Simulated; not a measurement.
# CH4NSi: results and run times by method

CH4NSi (SMILES [CH+]=N[SiH3]) has 7 atoms, and is taken here with a charge of +1 and with spin multiplicity 1. A run at the CCSD(T)/def2-TZVPP level (160 basis functions) finished in 4.5 s, on 2 threads of an AMD EPYC 9R45 (Zen 5).

Neighbour distances: Si–N 1.85 Å, C–N 1.14 Å, Si–H 1.47 Å, C–H 1.08 Å. Single points, computed with an electronic-structure code. Settings: def2-TZVPP (160 functions). Each one ran with 2 threads of an AMD EPYC 9R45 (Zen 5).

| Method | Energy (hartree) | Correlation energy (hartree) | HOMO–LUMO gap (eV) | Wall time | Notes |
| --- | --- | --- | --- | --- | --- |
| PBE-D4 | −384.22901 | – | – | 0.50 s |  |
| r²SCAN-D4 | −384.41431 | – | – | 0.85 s |  |
| B3LYP-D4 | −384.53232 | – | – | 0.60 s |  |
| PBE0-D4 | −384.26103 | – | 8.36 | 0.60 s |  |
| ωB97M-V | −384.43957 | – | – | 1.8 s |  |
| CCSD(T) | −383.86661 | −0.49963 | – | 4.5 s | 7 frozen orbitals |

At the same numerical settings on the same kind of machine, CCSD(T) took about 2.6 times as long as ωB97M-V.

The CCSD(T) run was launched with `dft run in.yaml --threads 2 --pin off --events-out ev --progress --plain --max-ram 4352MiB`.

Times are wall-clock times, each measured once on a host shared with other jobs, which makes it rough. The program was a development build of December 2026, and later builds may differ in speed. Unless noted, its times include a search for a lower state from other starts. Results belong to these settings; their convergence is not shown here.
